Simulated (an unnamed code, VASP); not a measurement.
# Timings for Zn16PS15: PBE and r²SCAN

The system is a supercell of composition Zn16PS15. A run at the r²SCAN level (32 atoms, 3×3×3 shifted k mesh) needed 61 min in VASP, with 1 MPI rank on an Intel Xeon.

Starting cell: 32 atoms, edges of 9.426 Å, angles of 109.5°, 20.15 Å³ per atom. Relaxation of the atoms, run with the unnamed code. Further output: populations. Settings: plane waves to 420 eV with PAW; a 3×3×3 k mesh; spin-polarised; PBE. Result: no gap, net moment 0.10 μB.

Another structure of this composition: 32 atoms, edges of 9.343 Å, angles of 109.5°, 19.62 Å³ per atom. Single point with forces, stress and populations, computed with VASP 6.6.1. Settings: plane waves to 440 eV with PAW (P, S, Zn); a 3×3×3 shifted k mesh; spin-polarised. r²SCAN took 61 min with 1 MPI rank on an Intel Xeon. Result: pressure −0.3 GPa, largest force 0.399 eV/Å.

The time of r²SCAN includes a first step with PBE, which took 24 min.

Each step of the r²SCAN run was launched with `mpirun -np 1 vasp_std > vasp.out`.

Each time is the wall time of a single run on a host shared with other jobs, which makes it rough. The results hold for the settings shown, and need not be converged.
